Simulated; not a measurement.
# CaMgO2 at 3 levels of theory: results, times and hardware

The system is a periodic cell of composition CaMgO2. A run at the HSE06 level (4 atoms, 6×6×4 k mesh) finished in 54 s, on 4 threads of an Arm Neoverse N1. Every run below took under a minute.

Cell: 4 atoms, edges of 3.223, 3.223 and 4.552 Å, angles of 90°, 90° and 89.4°, 11.82 Å³ per atom. Single points with forces, stress and bands on a path, computed with an electronic-structure code. Settings: no spin polarisation. Each run used 4 threads of an Arm Neoverse N1.

| Method | Basis | k mesh | Gap (eV) | Pressure (GPa) | Wall time |
| --- | --- | --- | --- | --- | --- |
| PBE | PAW, 420 eV | 8×8×6 | 3.28 | 3.4 | 2.6 s |
| r²SCAN | PAW, 500 eV | 8×8×6 | 4.07 | 0.1 | 6.1 s |
| HSE06 | PAW, 420 eV | 6×6×4 | 4.90 | −0.2 | 54 s |

No ratio to PBE is drawn for r²SCAN or HSE06, since the runs differ in settings.

The HSE06 run was launched with `dft run input.yaml --threads 4 --pin off --max-ram 3686MiB --backend cpu --events-out ev --progress --plain --runs-dir out`.

Times are wall-clock times, each measured once on a host shared with other jobs, which makes it rough. The program was a development build of December 2026, and later builds may differ in speed. Gaps are read on the k mesh, which can miss the band edges. Results belong to these settings; their convergence is not shown here.
